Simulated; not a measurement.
The cost of calculations on C2H5OSi

C2H5OSi (SMILES C=[Si]=C[OH2+]) has 9 atoms, and is taken here with a charge of +1 and with spin multiplicity 1. A run at the CCSD(T)/def2-TZVPP level (205 basis functions) finished in 26 s, on 2 threads of an Intel Xeon 6975P-C (Granite Rapids).

Neighbour distances: Si–C 1.70 to 1.71 Å, C–O 1.47 Å, O–H 0.97 Å, C–H 1.08 to 1.09 Å. Single points, run with an electronic-structure code. Settings: def2-TZVPP (205 functions). Hardware for each run: 2 threads of an Intel Xeon 6975P-C (Granite Rapids).

Method     Energy (hartree)  Correlation energy (hartree)  HOMO–LUMO gap (eV)  Wall time  Notes
PBE-D4     −443.24232        –                             –                   1.1 s
r²SCAN-D4  −443.45364        –                             –                   2.0 s
B3LYP-D4   −443.59972        –                             –                   1.6 s
PBE0-D4    −443.26936        –                             4.54                1.6 s
ωB97M-V    −443.48233        –                             –                   4.1 s
CCSD(T)    −442.81860        −0.73791                      –                   26 s       8 frozen orbitals

At the same numerical settings on the same kind of machine, r²SCAN-D4 took about 1.8 times as long as PBE-D4, ωB97M-V about 3.7 times and CCSD(T) about 24 times.

The CCSD(T) run was launched with:
    dft run in.yaml --threads 2 --pin off --events-out ev --progress --plain --max-ram 4352MiB

Each time is the wall time of a single run on a shared host, where other jobs can slow it. The times of the program are those of a development build of December 2026. Unless noted, its times include a search for a lower state from other starts. The results hold for the settings shown, and need not be converged.
